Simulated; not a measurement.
What r²SCAN and CCSD(T) cost for GeNH4S

GeNH4S (SMILES [NH3+][Ge]#[SH]) has 7 atoms, and is taken here with a charge of +1 and with spin multiplicity 1. A run at the CCSD(T)/def2-TZVP level (140 basis functions) took 33 s, on 1 thread of an Intel Xeon Platinum 8259CL (Cascade Lake). Every run below took under a minute.

Neighbour distances: Ge–S 2.19 Å, Ge–N 2.14 Å, S–H 1.36 Å, N–H 1.03 Å. Single points, computed with an electronic-structure code. Each one ran with 1 thread of an Intel Xeon Platinum 8259CL (Cascade Lake).

Method   Basis                       Energy (hartree)  Correlation energy (hartree)  HOMO–LUMO gap (eV)  Wall time  Notes
PBE0     def2-TZVPD (173 functions)  −2531.71972       –                             5.19                9.3 s      also forces
CCSD(T)  def2-TZVP (140 functions)   −2530.18962       −0.66398                      –                   33 s       15 frozen orbitals

No ratio is drawn from the two times, since the runs differ in settings.

Another geometry was used too. Neighbour distances: Ge–S 2.19 Å, Ge–N 2.25 Å, S–H 1.34 Å, N–H 1.02 Å. Single point, computed with an electronic-structure code. Settings: def2-SVP (84 functions); no search from other starts. r²SCAN-D4 took 2.1 s on 1 thread of an Intel Xeon Platinum 8259CL (Cascade Lake). Result: energy −2531.64590 hartree.

The CCSD(T)/def2-TZVP run was launched with:
    dft run input.yaml --threads 1 --pin off --max-ram 2610MiB --events-out events.jsonl --progress --plain --runs-dir runs

Times are wall-clock times, each measured once on a host shared with other jobs, which makes it rough. The times of the program are those of a development build of December 2026. Unless noted, its times include a search for a lower state from other starts. The results hold for the settings shown, and need not be converged.
